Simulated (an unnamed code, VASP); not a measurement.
# How long does r²SCAN take for YBi3P4?

The system is a crystal of composition YBi3P4. A relaxation of cell and atoms at the r²SCAN+rVV10 level (8 atoms, 6×6×4 k mesh) needed 5.8 min in the unnamed code, on 4 threads of an Arm Neoverse V1.

Starting cell: 8 atoms, space group Cm, edges of 7.644, 7.644 and 9.033 Å, angles of 126.1°, 126.1° and 33.4°, 28.64 Å³ per atom. Relaxation of cell and atoms, computed with the unnamed code. Settings: plane waves to 500 eV with PAW; a 6×6×4 k mesh; no spin polarisation. r²SCAN+rVV10 took 5.8 min on 4 threads of an Arm Neoverse V1. Result: relaxed volume 29.08 Å³/atom, gap 0.19 eV.

The cell is the same as at the start above. Single point with forces, stress and fields on a grid, computed with VASP 6.6.1. Settings: plane waves to 500 eV with PAW (Bi_d, P, Y_sv); a 6×6×4 k mesh; no spin polarisation; PBEsol. Result: gap 0.14 eV, pressure 0.0 GPa.

The r²SCAN+rVV10 run was launched with `dft run input.yaml --threads 4 --pin off --max-ram 4608MiB --backend cpu --events-out ev --progress --plain --runs-dir out`.

Times are wall-clock times, each measured once on a shared host, where other jobs can slow it. The times of the unnamed code are those of a development build of December 2026. Gaps are read on the k mesh, which can miss the band edges. Results belong to these settings; their convergence is not shown here.
